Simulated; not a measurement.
# How long does CCSD(T) take for AlBNH4?

AlBNH4 has 7 atoms, and is taken here as neutral and with spin multiplicity 2. A run at the CCSD(T)/def2-TZVPP level (160 basis functions) finished in 40 s, on 2 threads of an Arm Neoverse V2. Every run below took under a minute.

Neighbour distances include: Al–N 1.77 Å, Al–B 2.05 Å, Al–H 1.59 Å, N–H 1.01 Å. Single points, computed with an electronic-structure code. Settings: def2-TZVPP (160 functions); unrestricted. Each run used 2 threads of an Arm Neoverse V2.

| Method | Energy (hartree) | Correlation energy (hartree) | Wall time | Notes |
| --- | --- | --- | --- | --- |
| PBE-D4 | −324.15029 | – | 3.9 s |  |
| r²SCAN-D4 | −324.32682 | – | 12 s |  |
| B3LYP-D4 | −324.44328 | – | 6.0 s |  |
| PBE0-D4 | −324.18642 | – | 6.0 s |  |
| ωB97M-V | −324.34233 | – | 20 s |  |
| CCSD(T) | −323.78736 | −0.41537 | 40 s | 7 frozen orbitals |

No ratio to PBE-D4 is drawn for the higher levels, because of different settings or searches for a lower state.

The CCSD(T) run was launched with `dft run in.yaml --threads 2 --pin off --events-out ev --progress --plain --max-ram 4352MiB`.

Times are wall-clock times, each measured once on a host shared with other jobs, which makes it rough. The times of the program are those of a development build of December 2026. Unless noted, its times include a search for a lower state from other starts. Results belong to these settings; their convergence is not shown here.
